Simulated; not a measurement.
# Cs7TiPb8Br24: results and run times by method

The system is a supercell of composition Cs7TiPb8Br24 with a charge of −1 per cell. A run at the HSE06 level (40 atoms, 1×1×1 shifted k mesh) took 17 s, on one NVIDIA GB200 GPU and 8 threads of an Arm Neoverse V2. Every run below took under five minutes.

Cell: 40 atoms, edges of 11.763 Å, angles of 90°, 40.69 Å³ per atom. Single point with forces, populations and analysis of states, run with an electronic-structure code. Settings: plane waves to 420 eV with PAW; a 1×1×1 shifted k mesh; no spin polarisation; symmetry off. HSE06 took 17 s on one NVIDIA GB200 GPU and 8 threads of an Arm Neoverse V2. Result: gap 1.48 eV, largest force 0.232 eV/Å.

Starting cell: 40 atoms, edges of 11.763 Å, angles of 90°, 40.69 Å³ per atom. Its atoms' positions may differ from those above. Relaxation of the atoms, computed with an electronic-structure code. Further output: populations. Settings: plane waves to 420 eV with PAW; a 1×1×1 shifted k mesh; spin-polarised; symmetry off. PBEsol took 1.8 min on one NVIDIA GB300 GPU and 8 threads of an Arm Neoverse V2. Result: gap 0.25 eV, net moment 4.00 μB.

The HSE06 run was launched with `dft run in.yaml --threads 8 --pin off --max-ram 118750MiB --runs-dir r --events-out ev --progress --plain --backend cuda --devices 0, --max-vram 170GiB`.

Times are wall-clock times, each measured once on a host shared with other jobs, which makes it rough. Other jobs may have used the GPU too. The program was a development build of December 2026, and later builds may differ in speed. With spin, its times can include a search for a lower state. Gaps lie between the cell's highest filled and lowest empty level on the k mesh. The results hold for the settings shown, and need not be converged.
